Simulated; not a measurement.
C2H3AlBNa: results and run times by method

C2H3AlBNa has 8 atoms, and is taken here as neutral and with spin multiplicity 1. A run at the r²SCAN-D4/def2-SVP level (90 basis functions) took 3.3 s, on 1 thread of an Arm Neoverse V1. Every run below took under ten seconds.

Neighbour distances include: Na–Al 2.98 Å, Al–C 1.95 Å, Al–B 2.16 Å, Na–B 2.26 Å. Single points, run with an electronic-structure code. Hardware for each run: 1 thread of an Arm Neoverse V1.

Method     Basis                    Energy (hartree)  Wall time  Notes
r²SCAN-D4  def2-SVP (90 functions)  −507.16152        3.3 s      no search from other starts
HF         STO-3G (36 functions)    −499.63312        0.22 s

No cost ratio is given, since the runs differ in settings.

The r²SCAN-D4/def2-SVP run was launched with:
    dft run input.yaml --threads 1 --pin off --max-ram 2610MiB --events-out events.jsonl --progress --plain --runs-dir runs

Each time is the wall time of a single run on a host shared with other jobs, which makes it rough. The program was a development build of December 2026, and later builds may differ in speed. Unless noted, its times include a search for a lower state from other starts. The results hold for the settings shown, and need not be converged.
